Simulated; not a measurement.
How long does CCSD(T) take for C4H7FSi?

C4H7FSi (SMILES C=CC([SiH3])=CF) has 13 atoms, and is taken here as neutral and with spin multiplicity 1. A run at the CCSD(T)/def2-SVP level (123 basis functions) took 26 s, on 2 threads of an AMD EPYC 7R43 (Zen 3). Every run below took under a minute.

Neighbour distances include: Si–C 1.88 Å, C–F 1.33 Å, C–C 1.34 to 1.46 Å, Si–H 1.49 Å. Single points, run with an electronic-structure code. Each run used 2 threads of an AMD EPYC 7R43 (Zen 3).

Method   Basis                       Energy (hartree)  Correlation energy (hartree)  Wall time  Notes
MP2      def2-TZVPP (295 functions)  −544.99602        −1.01368                      16 s       10 frozen orbitals
CCSD(T)  def2-SVP (123 functions)    −544.48305        −0.90052                      26 s       10 frozen orbitals

No cost ratio is given, since the runs differ in settings.

Another geometry was used too. Neighbour distances include: Si–C 1.90 Å, C–F 1.35 Å, C–C 1.33 to 1.45 Å, Si–H 1.46 to 1.47 Å. Single point, run with an electronic-structure code. Settings: def2-SVP (123 functions); no search from other starts. r²SCAN-D4 took 2.4 s on 2 threads of an AMD EPYC 7R43 (Zen 3). Result: energy −545.46802 hartree, HOMO–LUMO gap 4.35 eV.

The CCSD(T)/def2-SVP run was launched with:
    dft run input.yaml --threads 2 --pin off --max-ram 5220MiB --events-out events.jsonl --progress --plain --runs-dir runs

Times are wall-clock times, each measured once on a shared host, where other jobs can slow it. The times of the program are those of a development build of December 2026. Unless noted, its times include a search for a lower state from other starts. Results belong to these settings; their convergence is not shown here.
